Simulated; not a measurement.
# Na7 at 8 levels of theory: results, times and hardware

Na7 has 7 atoms, and is taken here with a charge of −1 and with spin multiplicity 1. A run at the CCSD(T)/def2-SVPD level (126 basis functions) needed 53 s, on 4 threads of an Arm Neoverse V2, building on an earlier run. Every run below took under a minute.

Neighbour distances: Na–Na 3.37 to 3.91 Å. Single points, computed with an electronic-structure code. Settings: no search from other starts; started from an earlier run. Each one ran with 4 threads of an Arm Neoverse V2.

| Method | Basis | Energy (hartree) | Correlation energy (hartree) | HOMO–LUMO gap (eV) | Wall time | Notes |
| --- | --- | --- | --- | --- | --- | --- |
| PBE | def2-TZVPD (245 functions) | −1135.33216 | – | 0.76 | 6.5 s | also forces |
| r²SCAN | def2-TZVPD (245 functions) | −1135.90284 | – | 0.83 | 12 s |  |
| HF | def2-TZVPD (245 functions) | −1132.99983 | – | 2.92 | 4.6 s |  |
| LC-ωPBE | def2-TZVPD (245 functions) | −1135.62309 | – | 3.38 | 7.5 s |  |
| PBE0 | def2-TZVPD (245 functions) | −1135.42298 | – | 1.46 | 7.5 s |  |
| ωB97X-V | def2-TZVPD (245 functions) | −1135.84725 | – | 3.32 | 23 s |  |
| MP2 | def2-TZVPD (245 functions) | −1134.28824 | −1.28837 | – | 7.5 s | 7 frozen orbitals |
| CCSD(T) | def2-SVPD (126 functions) | −1132.75391 | −0.16494 | – | 53 s | 7 frozen orbitals |

No ratio to PBE/def2-TZVPD is drawn for the higher levels, since the runs differ in settings. The highest filled level lies above zero in at least one run, where the extra charge is then held only by the finite basis.

The CCSD(T)/def2-SVPD run was launched with `dft run in.yaml --threads 4 --pin off --events-out ev --progress --plain --max-ram 4787MiB`.

Each time is the wall time of a single run on a shared host, where other jobs can slow it. The times of the program are those of a development build of December 2026. The results hold for the settings shown, and need not be converged.
